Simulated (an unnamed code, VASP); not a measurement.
# How long does r²SCAN take for Zr5B10?

The system is a slab of composition Zr5B10. A relaxation of the atoms at the r²SCAN level (15 atoms, 12×8×1 k mesh) needed 11 min in the unnamed code, on 4 threads of an Intel Xeon at 2.5 GHz (Skylake/Cascade Lake).

Starting cell: 15 atoms, edges of 3.536, 5.498 and 20.349 Å, angles of 90°. Relaxation of the atoms, run with the unnamed code. Further output: fields on a grid. Settings: plane waves to 500 eV with PAW (an earlier set); a 12×8×1 k mesh; no spin polarisation. r²SCAN took 11 min on 4 threads of an Intel Xeon at 2.5 GHz (Skylake/Cascade Lake). Result: no gap.

Another structure of this composition, at the start: 15 atoms, edges of 3.520, 5.473 and 20.320 Å, angles of 90°. Relaxation of the atoms, computed with VASP 6.6.1. Settings: plane waves to 450 eV with PAW (B, Zr_sv); a 12×8×1 k mesh; no spin polarisation; PBE. Result: no gap.

The r²SCAN run was launched with `dft run input.yaml --threads 4 --pin off --max-ram 12288MiB --backend cpu --events-out ev --progress --plain --runs-dir out`.

Each time is the wall time of a single run on a shared host, where other jobs can slow it. The times of the unnamed code are those of a development build of December 2026. The results hold for the settings shown, and need not be converged.
